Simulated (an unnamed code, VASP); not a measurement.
How long does B3LYP take for IrB?

The system is a crystal of composition IrB. A relaxation of cell and atoms at the B3LYP level (2 atoms, 5×5×5 k mesh) took 8.1 min in VASP, with 1 MPI rank on an AMD EPYC (Zen 5).

Starting cell: 2 atoms, space group Pm-3m, edges of 2.736 Å, angles of 90°, 10.24 Å³ per atom. Relaxations of cell and atoms, computed with VASP 6.6.1. Settings: no spin polarisation.

Method  Basis                k mesh    Relaxed volume (Å³/atom)  Gap (eV)  Wall time  Hardware
LDA     PAW (B, Ir), 500 eV  10×10×10  9.91                      none      14 s       1 MPI rank, Intel Xeon
r²SCAN  PAW (B, Ir), 600 eV  10×10×10  10.16                     none      80 s       1 MPI rank, Intel Xeon Platinum 8259CL (Cascade Lake)
HF      PAW (B, Ir), 500 eV  5×5×5     10.27                     4.68      13 min     1 MPI rank, AMD EPYC (Zen 5)
B3LYP   PAW (B, Ir), 500 eV  5×5×5     10.49                     1.86      8.1 min    1 MPI rank, AMD EPYC (Zen 5)
HSE06   PAW (B, Ir), 500 eV  5×5×5     10.06                     1.43      8.2 min    1 MPI rank, Intel Xeon
PBE0    PAW (B, Ir), 500 eV  5×5×5     10.06                     2.17      8.5 min    1 MPI rank, AMD EPYC (Zen 5)

No ratio to LDA is drawn for the higher levels, since the runs differ in hardware or settings. The times of HF, B3LYP, HSE06 and PBE0 include a first relaxation with PBE, which took 4.7 s, 5.1 s, 7.3 s and 6.9 s.

The cell is the same as at the start above. Single points with forces and stress, computed with the unnamed code. Settings: no spin polarisation.

Method  Basis        k mesh    Gap (eV)  Pressure (GPa)  Notes
PBE     PAW, 420 eV  10×10×10  none      0.1             also fields on a grid
r²SCAN  PAW, 500 eV  6×6×6     none      −5.7            also bands on a path and fields on a grid
PBE0    PAW, 420 eV  5×5×5     2.06      −8.4

No ratio to PBE is drawn for r²SCAN or PBE0, since the runs differ in hardware and settings.

Each step of the B3LYP run was launched with:
    mpirun -np 1 vasp_std > vasp.out

Times are wall-clock times, each measured once on a shared host, where other jobs can slow it. Gaps are read on the k mesh, which can miss the band edges. Results belong to these settings; their convergence is not shown here.
